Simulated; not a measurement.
# Timings for W31S65: PBE, HSE06 and more

The system is a supercell of composition W31S65 with a charge of +1 per cell. A run at the HSE06 level (96 atoms, 1×1×1 shifted k mesh) took 2.7 min, on one NVIDIA H100 GPU and 5 threads of an AMD EPYC 7R13 (Zen 3), building on an earlier run. Every run below took under five minutes.

Cell: 96 atoms, edges of 12.508, 12.508 and 12.165 Å, angles of 90°, 90° and 120°, 17.17 Å³ per atom. Single points with forces, computed with an electronic-structure code. Settings: spin-polarised; total moment held. Each run used one NVIDIA H100 GPU and 5 threads of an AMD EPYC 7R13 (Zen 3).

| Method | Basis | k mesh | Gap (eV) | Largest force (eV/Å) | Net moment (μB) | Wall time | Notes |
| --- | --- | --- | --- | --- | --- | --- | --- |
| PBE | PAW (an earlier set), 420 eV | 2×2×2 shifted | 0.03 | 0.170 | 1.00 | 44 s | started from an earlier run; also populations, field gradients and analysis of states |
| r²SCAN | PAW (an earlier set), 500 eV | 1×1×1 shifted | 0.24 | 0.307 | 1.00 | 16 s |  |
| HSE06 | PAW (an earlier set), 420 eV | 1×1×1 shifted | – | 0.535 | – | 2.7 min | started from an earlier run; also populations, field gradients and analysis of states |

No ratio to PBE is drawn for r²SCAN or HSE06, since the runs differ in settings. At one k point in this cell, the results of HSE06 may be off.

Each time is the wall time of a single run on a host shared with other jobs, which makes it rough. Other jobs may have used the GPU too. The program was a development build of December 2026, and later builds may differ in speed. With spin, its times can include a search for a lower state. Gaps lie between the cell's highest filled and lowest empty level on the k mesh. The results hold for the settings shown, and need not be converged.
